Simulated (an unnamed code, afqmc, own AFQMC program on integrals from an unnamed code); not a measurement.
# How long does AFQMC/CISD take for VN2H4S?

VN2H4S has 8 atoms, and is taken here as neutral and with spin multiplicity 2. A run at the AFQMC/CISD/def2-SVP level (97 basis functions) took 6.0 min in afqmc, on one NVIDIA H100 GPU and 2 threads of an AMD EPYC 7R13 (Zen 3), building on an earlier run.

Neighbour distances: V–S 2.01 Å, V–N 1.82 Å, N–H 1.02 Å. Single points, run with the unnamed code. Settings: unrestricted.

| Method | Basis | Energy (hartree) | Hardware | Notes |
| --- | --- | --- | --- | --- |
| PBE | def2-TZVP (168 functions) | −1453.74462 | 1 × NVIDIA H100 + 1 thread, AMD EPYC 7R13 (Zen 3) |  |
| r²SCAN | def2-TZVP (168 functions) | −1454.14650 | 1 × NVIDIA H100 + 1 thread, AMD EPYC 7R13 (Zen 3) |  |
| B3LYP | def2-TZVP (168 functions) | −1454.28397 | 1 × NVIDIA H100 + 1 thread, AMD EPYC 7R13 (Zen 3) |  |
| PBE0 | def2-TZVP (168 functions) | −1453.75928 | 1 × NVIDIA H100 + 1 thread, AMD EPYC 7R13 (Zen 3) |  |
| ωB97M-V | def2-TZVP (168 functions) | −1454.09190 | 1 × NVIDIA H100 + 1 thread, AMD EPYC 7R13 (Zen 3) |  |
| B2PLYP | def2-SVP (97 functions) | −1453.31978 | 1 thread, AMD EPYC 7R13 (Zen 3) | 16 frozen orbitals |
| B2PLYP | def2-TZVP (168 functions) | −1453.77056 | 1 × NVIDIA H100 + 1 thread, AMD EPYC 7R13 (Zen 3) | 16 frozen orbitals |

No ratio to PBE/def2-TZVP is drawn for the higher levels, because of different hardware or settings or searches for a lower state. ⟨S²⟩ of the unrestricted determinant reaches 0.91, against 0.75 for a pure spin state. A busy host probably lengthened the runs of PBE/def2-TZVP and B2PLYP/def2-TZVP.

The geometry is the same as above. Single point, computed with afqmc (an in-house AFQMC program). Settings: def2-SVP (97 functions); restricted open-shell; 25 correlated electrons; integrals made beforehand. AFQMC/CISD (phaseless, with the CISD trial state; statistical error 0.64 millihartree; time includes a release of the constraint) took 6.0 min on one NVIDIA H100 GPU and 2 threads of an AMD EPYC 7R13 (Zen 3). Result: energy −1452.01983 hartree.

The AFQMC/CISD/def2-SVP run was launched with `afqmc ham --method phaseless --trial cisd --walkers 2300 --populations 20 --least-time 60 --time-step 0.005 --steps-per-block 50 --equilibration-blocks 40 --max-blocks 4000 --target-error 0.0003 --factor-cut 1e-05 --start spin_pure --seed 8678 --release-times 0.24,0.48,0.8,1.2 --release-step 0.04 --release-every 5 --taylor-order 6`.

Each time is the wall time of a single run on a host shared with other jobs, which makes it rough. Other jobs may have used the GPU too. The unnamed code was a development build of December 2026. The results hold for the settings shown, and need not be converged.
